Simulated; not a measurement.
Si3H4ClF: results and run times by method

Si3H4ClF (SMILES F[SiH]([SiH3])[Si]Cl) has 9 atoms, and is taken here as neutral and with spin multiplicity 1. A run at the r²SCAN-D4/def2-SVP level (106 basis functions) finished in 1.8 s, on 1 thread of an Intel Xeon 6975P-C (Granite Rapids). Every run below took under ten seconds.

Neighbour distances: Si–Cl 2.09 Å, Si–Si 2.31 to 2.33 Å, Si–F 1.64 Å, Si–H 1.47 to 1.48 Å. Single points, computed with an electronic-structure code. Each run used 1 thread of an Intel Xeon 6975P-C (Granite Rapids).

Method     Basis                     Energy (hartree)  HOMO–LUMO gap (eV)  Wall time  Notes
r²SCAN-D4  def2-SVP (106 functions)  −1430.30824       1.62                1.8 s      no search from other starts
HF         STO-3G (45 functions)     −1411.79056       –                   0.22 s

No cost ratio is given, since the runs differ in settings.

The r²SCAN-D4/def2-SVP run was launched with:
    dft run input.yaml --threads 1 --pin off --max-ram 2610MiB --events-out events.jsonl --progress --plain --runs-dir runs

Times are wall-clock times, each measured once on a shared host, where other jobs can slow it. The times of the program are those of a development build of December 2026. Unless noted, its times include a search for a lower state from other starts. The results hold for the settings shown, and need not be converged.
